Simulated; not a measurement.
How long does r²SCAN take for C4H6FNSi?

C4H6FNSi (SMILES NC1=C[SiH2]C=C1F) has 13 atoms, and is taken here as neutral and with spin multiplicity 1. A run at the r²SCAN-D4/def2-SVP level (132 basis functions) needed 3.3 s, on 2 threads of an Intel Xeon Platinum 8375C (Ice Lake).

Neighbour distances include: Si–C 1.87 to 1.89 Å, C–F 1.36 Å, C–N 1.37 Å, C–C 1.33 to 1.47 Å. Single points, run with an electronic-structure code. Hardware for each run: 2 threads of an Intel Xeon Platinum 8375C (Ice Lake).

Method     Basis                     Energy (hartree)  HOMO–LUMO gap (eV)  Wall time  Notes
r²SCAN-D4  def2-SVP (132 functions)  −599.58048        3.33                3.3 s      no search from other starts
HF         STO-3G (45 functions)     −590.44052        –                   0.36 s

No ratio is drawn from the two times, since the runs differ in settings.

The r²SCAN-D4/def2-SVP run was launched with:
    dft run input.yaml --threads 2 --pin off --max-ram 5220MiB --events-out events.jsonl --progress --plain --runs-dir runs

Times are wall-clock times, each measured once on a host shared with other jobs, which makes it rough. The program was a development build of December 2026, and later builds may differ in speed. Unless noted, its times include a search for a lower state from other starts. Results belong to these settings; their convergence is not shown here.
